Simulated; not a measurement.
# What PBE and MP2 cost for CH6O2Si

CH6O2Si has 10 atoms, and is taken here with a charge of −1 and with spin multiplicity 2. A run at the MP2/def2-SVP level (90 basis functions) needed 1.3 s, on 1 thread of an Arm Neoverse V2. Every run below took under ten seconds.

Neighbour distances include: Si–O 1.75 to 1.76 Å, Si–C 1.94 Å, Si–H 1.57 Å, O–H 0.97 Å. Single points, computed with an electronic-structure code. Settings: def2-SVP (90 functions); unrestricted. Hardware for each run: 1 thread of an Arm Neoverse V2.

| Method | Energy (hartree) | Correlation energy (hartree) | Wall time | Notes |
| --- | --- | --- | --- | --- |
| PBE | −481.06742 | – | 2.9 s |  |
| HF | −479.77292 | – | 1.1 s |  |
| B3LYP | −481.45812 | – | 3.9 s |  |
| MP2 | −480.40980 | −0.63688 | 1.3 s | 8 frozen orbitals |

No ratio to PBE is drawn for B3LYP or MP2, because of searches for a lower state.

The MP2 run was launched with `dft run in.yaml --threads 1 --pin off --max-ram 3480MiB --events-out events.jsonl --progress --plain --runs-dir runs`.

Times are wall-clock times, each measured once on a shared host, where other jobs can slow it. The times of the program are those of a development build of December 2026. Unless noted, its times include a search for a lower state from other starts. The results hold for the settings shown, and need not be converged.
